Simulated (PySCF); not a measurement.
# The cost of calculations on C7H16Ge

C7H16Ge (SMILES [CH3][Ge]1([CH3])[CH2]CCC[CH2]1) has 24 atoms, and is taken here as neutral and with spin multiplicity 1. An NMR calculation at the PBE0/pcSseg-1 level (240 basis functions) needed 1.8 min in PySCF, on 1 thread of an Arm Neoverse N1.

Neighbour distances: Ge–C 1.95 to 1.96 Å, C–C 1.53 Å, C–H 1.10 to 1.11 Å. NMR calculations, computed with PySCF 2.14.0 (with in-house routines). Settings: pcSseg-1 (240 functions); density fitting. Each run used 1 thread of an Arm Neoverse N1.

| Method | Mean C shielding (ppm) | Mean H shielding (ppm) | HOMO–LUMO gap (eV) | Wall time | Notes |
| --- | --- | --- | --- | --- | --- |
| KT2 | 165.1 | 30.30 | 6.34 | 2.1 min |  |
| PBE0 | 168.3 | 30.50 | 8.38 | 1.8 min | also field gradients |

No cost ratio is given, since the runs differ in settings.

Times are wall-clock times, each measured once on a host shared with other jobs, which makes it rough. The results hold for the settings shown, and need not be converged.
